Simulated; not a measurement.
# What r²SCAN and CCSD(T) cost for CF3NSi

CF3NSi (SMILES F[Si-]=[N+]=C(F)F) has 6 atoms, and is taken here as neutral and with spin multiplicity 1. A run at the CCSD(T)/def2-SVP level (88 basis functions) needed 5.7 s, on 2 threads of an Arm Neoverse V2. Every run below took under ten seconds.

Neighbour distances: Si–F 1.64 Å, Si–N 1.71 Å, C–F 1.31 Å, C–N 1.23 Å. Single points, computed with an electronic-structure code. Each one ran with 2 threads of an Arm Neoverse V2.

| Method | Basis | Energy (hartree) | Correlation energy (hartree) | Wall time | Notes |
| --- | --- | --- | --- | --- | --- |
| MP2 | def2-TZVPP (197 functions) | −680.97352 | −1.17952 | 3.6 s | 10 frozen orbitals |
| CCSD(T) | def2-SVP (88 functions) | −680.14614 | −0.94808 | 5.7 s | 10 frozen orbitals |

No cost ratio is given, since the runs differ in settings.

Another geometry was used too. Neighbour distances: Si–F 1.62 Å, Si–N 1.71 Å, C–F 1.33 Å, C–N 1.21 Å. Single point, run with an electronic-structure code. Settings: def2-SVP (88 functions); no search from other starts. r²SCAN-D4 took 1.5 s on 2 threads of an Arm Neoverse V2. Result: energy −681.31869 hartree, HOMO–LUMO gap 4.37 eV.

The CCSD(T)/def2-SVP run was launched with `dft run input.yaml --threads 2 --pin off --max-ram 5220MiB --events-out events.jsonl --progress --plain --runs-dir runs`.

Each time is the wall time of a single run on a host shared with other jobs, which makes it rough. The program was a development build of December 2026, and later builds may differ in speed. Unless noted, its times include a search for a lower state from other starts. Results belong to these settings; their convergence is not shown here.
